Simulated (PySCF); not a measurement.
# Timings for CH2BNO2: CCSD(T) and PBE0

CH2BNO2 (SMILES N#CB(O)O) has 7 atoms, and is taken here as neutral and with spin multiplicity 1. An NMR calculation at the PBE0/pcSseg-2 level (208 basis functions) needed 18 s in PySCF, on 1 thread of an Arm Neoverse V1.

Neighbour distances: B–O 1.34 to 1.35 Å, C–N 1.16 Å, B–C 1.56 Å, O–H 0.96 Å. NMR calculation with field gradients and fields on a grid, run with PySCF 2.14.0 (with in-house routines). Settings: pcSseg-2 (208 functions); density fitting. PBE0 took 18 s on 1 thread of an Arm Neoverse V1. Result: mean C shielding 56.0 ppm, mean H shielding 26.94 ppm, HOMO–LUMO gap 8.80 eV.

Another geometry was used too. Neighbour distances: C–N 1.14 Å, B–O 1.34 Å, B–C 1.57 Å, O–H 0.94 Å. Single point, computed with PySCF 2.14.0. Settings: x2c-SVPall (80 functions); sfX2C. CCSD(T) (5 frozen orbitals) took 27 s on 1 thread of an Intel Xeon at 2.7 GHz. Result: energy −268.71277 hartree, correlation energy −0.75900 hartree.

The CCSD(T)/x2c-SVPall run was launched with `OMP_NUM_THREADS=1 python calc.py`.

Each time is the wall time of a single run on a host shared with other jobs, which makes it rough. The results hold for the settings shown, and need not be converged.
